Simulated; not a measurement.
# How long does CCSD(T) take for C2H8AlClGe?

C2H8AlClGe (SMILES [CH3][Al]([Cl])[CH2][GeH3]) has 13 atoms, and is taken here as neutral and with spin multiplicity 1. A run at the CCSD(T)/def2-SVP level (136 basis functions) needed 28 s, on 2 threads of an Intel Xeon Platinum 8259CL (Cascade Lake). Every run below took under a minute.

Neighbour distances include: Ge–C 1.98 Å, Al–Cl 2.13 Å, Al–C 1.95 Å, Ge–H 1.55 Å. Single points, run with an electronic-structure code. Hardware for each run: 2 threads of an Intel Xeon Platinum 8259CL (Cascade Lake).
- PBE0 (def2-SVPD, 193 functions; also forces): 14 s; energy −2859.58607 hartree, HOMO–LUMO gap 7.01 eV, dipole 2.13 D
- MP2 (def2-TZVPP, 306 functions; 21 frozen orbitals): 19 s; energy −2858.20249 hartree, correlation energy −0.88436 hartree
- CCSD(T) (def2-SVP, 136 functions; 21 frozen orbitals): 28 s; energy −2857.52135 hartree, correlation energy −0.79584 hartree

No ratio to PBE0/def2-SVPD is drawn for MP2/def2-TZVPP or CCSD(T)/def2-SVP, since the runs differ in settings.

Another geometry was used too. Neighbour distances include: Ge–C 1.97 Å, Al–Cl 2.03 Å, Al–C 1.99 to 2.00 Å, Ge–H 1.50 to 1.51 Å. Single point, run with an electronic-structure code. Settings: def2-SVP (136 functions); no search from other starts. r²SCAN-D4 took 3.3 s on 2 threads of an Intel Xeon Platinum 8259CL (Cascade Lake). Result: energy −2860.08566 hartree, HOMO–LUMO gap 5.50 eV.

The CCSD(T)/def2-SVP run was launched with `dft run input.yaml --threads 2 --pin off --max-ram 5220MiB --events-out events.jsonl --progress --plain --runs-dir runs`.

Each time is the wall time of a single run on a shared host, where other jobs can slow it. The program was a development build of December 2026, and later builds may differ in speed. Unless noted, its times include a search for a lower state from other starts. The results hold for the settings shown, and need not be converged.
